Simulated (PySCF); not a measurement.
# The cost of calculations on AsH3F

AsH3F has 5 atoms, and is taken here as neutral and with spin multiplicity 2. A run at the PBE-QIDH/def2-TZVPP level (121 basis functions) took 2.4 min in PySCF, on 1 thread of an Intel Xeon at 2.5 GHz (Skylake/Cascade Lake). Every run below took under five minutes.

Neighbour distances: As–H 1.52 Å, F–H 0.93 Å. No bond of normal length joins AsH2 and HF, which come within 2.45 Å. The geometry comes from a search for a transition state. Single points, computed with PySCF 2.14.0. Settings: def2-TZVPP (121 functions); unrestricted; density fitting. Each run used 1 thread of an Intel Xeon at 2.5 GHz (Skylake/Cascade Lake).

| Method | Energy (hartree) | Dipole (D) | Wall time | Notes |
| --- | --- | --- | --- | --- |
| PBE-D4 | −2337.09435 | 3.03 | 25 s |  |
| SVWN5 | −2333.58174 | 3.22 | 18 s |  |
| r²SCAN-D4 | −2337.47808 | 3.11 | 39 s |  |
| B3LYP-D4 | −2337.58281 | 3.02 | 21 s |  |
| PBE0-D4 | −2337.16216 | 3.12 | 2.5 min |  |
| ωB97M-V | −2337.36677 | 3.00 | 88 s |  |
| PBE-QIDH | −2336.78029 | – | 2.4 min | 15 frozen orbitals |

With matching settings and hardware, r²SCAN-D4 took about 1.6 times as long as PBE-D4, ωB97M-V about 3.6 times and PBE-QIDH about 5.9 times.

The PBE-QIDH run was launched with `python input.py`.

Times are wall-clock times, each measured once on a shared host, where other jobs can slow it. Results belong to these settings; their convergence is not shown here.
